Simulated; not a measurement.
# Hf3BSi4O15 at 3 levels of theory: results, times and hardware

The system is a supercell of composition Hf3BSi4O15. A run at the HSE06 level (23 atoms, 1×1×1 shifted k mesh) took 33 s, on one NVIDIA H100 GPU and 2 threads of an AMD EPYC 7R13 (Zen 3), building on an earlier run.

Cell: 23 atoms, edges of 6.647, 6.647 and 6.015 Å, angles of 90°, 11.55 Å³ per atom. Single points with forces, computed with an electronic-structure code. Settings: a 1×1×1 shifted k mesh; spin-polarised; total moment held. Each one ran with one NVIDIA H100 GPU and 2 threads of an AMD EPYC 7R13 (Zen 3).

| Method | Basis | Gap (eV) | Largest force (eV/Å) | Net moment (μB) | Wall time | Notes |
| --- | --- | --- | --- | --- | --- | --- |
| PBE | PAW (an earlier set), 550 eV | 1.60 | 0.029 | 1.00 | 4.7 s |  |
| r²SCAN | PAW (an earlier set), 500 eV | 2.32 | 0.475 | 1.00 | 7.6 s |  |
| HSE06 | PAW (an earlier set), 420 eV | 3.01 | 0.651 | 1.00 | 33 s | started from an earlier run; also populations, field gradients and analysis of states |

No ratio to PBE is drawn for r²SCAN or HSE06, since the runs differ in settings.

Each time is the wall time of a single run on a shared host, where other jobs can slow it. Other jobs may have used the GPU too. The times of the program are those of a development build of December 2026. With spin, its times can include a search for a lower state. Gaps lie between the cell's highest filled and lowest empty level on the k mesh. The 1×1×1 mesh is coarse, and a denser one would cost more. The results hold for the settings shown, and need not be converged.
